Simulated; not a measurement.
# How long does r²SCAN take for Hg2Tl?

The system is a crystal of composition Hg2Tl. A relaxation of cell and atoms at the r²SCAN level (3 atoms, 12×12×12 k mesh) took 3.4 min, on 1 thread of an Arm Neoverse V1. Every run below took under five minutes.

Starting cell: 3 atoms, space group P6/mmm, edges of 5.129, 5.129 and 3.564 Å, angles of 90°, 90° and 120°, 27.07 Å³ per atom. Relaxation of cell and atoms, run with an electronic-structure code. Settings: plane waves to 500 eV with PAW; a 12×12×12 k mesh; no spin polarisation. r²SCAN took 3.4 min on 1 thread of an Arm Neoverse V1. Result: relaxed volume 27.39 Å³/atom, no gap.

Starting cell: 3 atoms, space group P6/mmm, edges of 5.045, 5.045 and 3.489 Å, angles of 90°, 90° and 120°, 25.63 Å³ per atom. Relaxation of cell and atoms, computed with an electronic-structure code. Settings: plane waves to 420 eV with PAW; a 12×12×12 k mesh; no spin polarisation. PBEsol took 77 s on 1 thread of an Arm Neoverse V1. Result: relaxed volume 25.46 Å³/atom, no gap.

The r²SCAN run was launched with `dft run input.yaml --threads 1 --pin off --max-ram 2560MiB --backend cpu --events-out ev --progress --plain --runs-dir out`.

Times are wall-clock times, each measured once on a shared host, where other jobs can slow it. The times of the program are those of a development build of December 2026. Results belong to these settings; their convergence is not shown here.
